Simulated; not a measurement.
# Timings for In5Ga3Sb3As5: r²SCAN and HSE06

The system is a periodic cell of composition In5Ga3Sb3As5. A run at the HSE06 level (64 atoms, 1×1×1 k mesh) finished in 47 s, on one NVIDIA GB200 GPU and 8 threads of an Arm Neoverse V2. Every run below took under a minute.

Cell: 64 atoms, space group P1, edges of 12.181 Å, angles of 90°, 28.24 Å³ per atom. Single points with forces, populations and analysis of states, run with an electronic-structure code. Settings: a 1×1×1 k mesh; no spin polarisation. Each one ran with one NVIDIA GB200 GPU and 8 threads of an Arm Neoverse V2.

| Method | Basis | Gap (eV) | Largest force (eV/Å) | Wall time |
| --- | --- | --- | --- | --- |
| r²SCAN | PAW, 500 eV | 0.09 | 0.153 | 5.7 s |
| HSE06 | PAW, 420 eV | 0.45 | 0.093 | 47 s |

No cost ratio is given, since the runs differ in settings.

The HSE06 run was launched with `dft run in.yaml --threads 8 --pin off --max-ram 118750MiB --runs-dir r --events-out ev --progress --plain --backend cuda --devices 0, --max-vram 170GiB`.

Times are wall-clock times, each measured once on a host shared with other jobs, which makes it rough. Other jobs may have used the GPU too. The times of the program are those of a development build of December 2026. Gaps are read on the k mesh, which can miss the band edges. Results belong to these settings; their convergence is not shown here.
